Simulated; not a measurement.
How long does PBE0 take for C24H18O8S6?

C24H18O8S6 has 56 atoms, and is taken here with a charge of +1 and with spin multiplicity 2. A run at the PBE0-D4/def2-SVP level (646 basis functions) took 22 s, on one NVIDIA H100 GPU and 2 threads of an AMD EPYC 7R13 (Zen 3). Every run below took under a minute.

Neighbour distances include: C–S 1.75 to 1.76 Å, C–O 1.36 to 1.43 Å, C–C 1.39 to 1.52 Å, S–H 1.37 Å. Single points, computed with an electronic-structure code. Settings: def2-SVP (646 functions); unrestricted; no search from other starts; density fitting. Each one ran with one NVIDIA H100 GPU and 2 threads of an AMD EPYC 7R13 (Zen 3).

Method   Energy (hartree)  Wall time  Notes
PBE-D4   −3911.51062       17 s       started from an earlier run
PBE0-D4  −3911.71695       22 s

No cost ratio is given, since the runs differ in settings. A busy host probably lengthened the runs of PBE-D4 and PBE0-D4.

The PBE0-D4 run was launched with:
    dft run in.yaml --threads 2 --pin off --events-out ev --progress --plain --max-ram 32768MiB --backend cuda --devices 0, --max-vram 18GiB

Each time is the wall time of a single run on a host shared with other jobs, which makes it rough. Other jobs may have used the GPU too. The program was a development build of December 2026, and later builds may differ in speed. Results belong to these settings; their convergence is not shown here.
